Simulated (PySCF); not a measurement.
# Timings for C9H5N: B97-2 and PBE0

C9H5N (SMILES C#CC1(C#CC#N)C2CC21) has 15 atoms, and is taken here as neutral and with spin multiplicity 1. A TDDFT calculation at the PBE0/def2-SVPD level (240 basis functions) needed 40 s in PySCF, on 1 thread of an Intel Xeon 6975P-C (Granite Rapids). Every run below took under a minute.

Neighbour distances: C–N 1.15 Å, C–C 1.20 to 1.52 Å, C–H 1.05 to 1.08 Å. TDDFT calculation with polarisability, run with PySCF 2.14.0 (with in-house routines). Settings: def2-SVPD (240 functions); density fitting. PBE0 (6 singlets and 2 triplets) took 40 s on 1 thread of an Intel Xeon 6975P-C (Granite Rapids). Result: lowest singlet excitation 4.86 eV, HOMO–LUMO gap 6.46 eV.

Neighbour distances: C–N 1.15 Å, C–C 1.20 to 1.52 Å, C–H 1.05 to 1.08 Å. NMR calculation with field gradients, run with PySCF 2.14.0 (with in-house routines). Settings: 6-311G** (210 functions); density fitting; continuum solvent, chloroform. B97-2 took 31 s on 1 thread of an Arm Neoverse V1. Result: mean C shielding 134.5 ppm, mean H shielding 30.11 ppm, HOMO–LUMO gap 6.01 eV.

Each time is the wall time of a single run on a shared host, where other jobs can slow it. The results hold for the settings shown, and need not be converged.
